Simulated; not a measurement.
CClF2 at 15 levels of theory: results, times and hardware

CClF2 has 4 atoms, and is taken here with a charge of −1 and with spin multiplicity 1. A run at the full CI/STO-3G level (24 basis functions) needed 0.72 s, on 1 thread of an Arm Neoverse V2. Every run below took under a minute.

Neighbour distances: C–Cl 1.72 Å, C–F 1.31 Å. Single points, computed with an electronic-structure code. Settings: STO-3G (24 functions). Each run used 1 thread of an Arm Neoverse V2.

Method    Energy (hartree)  Correlation energy (hartree)  Wall time  Notes
BLYP      −689.20933        –                             1.0 s
PBE       −688.90817        –                             1.1 s
r²SCAN    −689.28709        –                             2.4 s
HF        −687.82160        –                             0.12 s
B3LYP     −689.33782        –                             1.1 s
PBE0      −689.03656        –                             1.0 s
ωB97M-V   −689.42819        –                             18 s
B2PLYP    −688.91594        –                             1.5 s      8 frozen orbitals
MP2       −687.88116        −0.05955                      0.14 s     8 frozen orbitals
RPA@PBE   −687.94978        −0.15445                      1.6 s      8 frozen orbitals
CCSD(T)   −687.90047        −0.07886                      0.22 s     8 frozen orbitals
CCSDT     −687.90094        −0.07934                      0.36 s     8 frozen orbitals
CCSDT(Q)  −687.90095        −0.07935                      0.42 s     8 frozen orbitals
CCSDTQ    −687.90093        −0.07933                      16 s       8 frozen orbitals
full CI   −687.90093        –                             0.72 s     8 frozen orbitals

At the same numerical settings on the same kind of machine, ωB97M-V took about 16 times as long as PBE, B2PLYP about 1.4 times and RPA@PBE about 1.5 times. No ratio to PBE is drawn for some of the others, because of different settings or a very short run. CCSDTQ lies 0.46 millihartree below CCSD(T).

The full CI run was launched with:
    dft run in.yaml --threads 1 --pin off --max-ram 2610MiB --events-out events.jsonl --progress --plain --runs-dir runs

Each time is the wall time of a single run on a host shared with other jobs, which makes it rough. The program was a development build of December 2026, and later builds may differ in speed. Unless noted, its times include a search for a lower state from other starts. The results hold for the settings shown, and need not be converged.
